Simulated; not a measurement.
# Timings for C3H6AgB: HF and r²SCAN

C3H6AgB has 11 atoms, and is taken here as neutral and with spin multiplicity 1. A run at the r²SCAN-D4/def2-SVP level (117 basis functions) took 3.6 s, on 2 threads of an Arm Neoverse V1. Every run below took under ten seconds.

Neighbour distances include: Ag–C 2.24 to 2.27 Å, C–C 1.35 to 1.50 Å, B–C 1.36 Å, Ag–H 1.57 Å. Single points, run with an electronic-structure code. Hardware for each run: 2 threads of an Arm Neoverse V1.
- r²SCAN-D4 (def2-SVP, 117 functions; no search from other starts; core potential): 3.6 s; energy −289.47828 hartree
- HF (STO-3G, 53 functions): 0.75 s; energy −5286.48084 hartree

No cost ratio is given, since the runs differ in settings.

The r²SCAN-D4/def2-SVP run was launched with `dft run input.yaml --threads 2 --pin off --max-ram 4350MiB --events-out events.jsonl --progress --plain --runs-dir runs`.

Times are wall-clock times, each measured once on a host shared with other jobs, which makes it rough. The program was a development build of December 2026, and later builds may differ in speed. Unless noted, its times include a search for a lower state from other starts. Results belong to these settings; their convergence is not shown here.
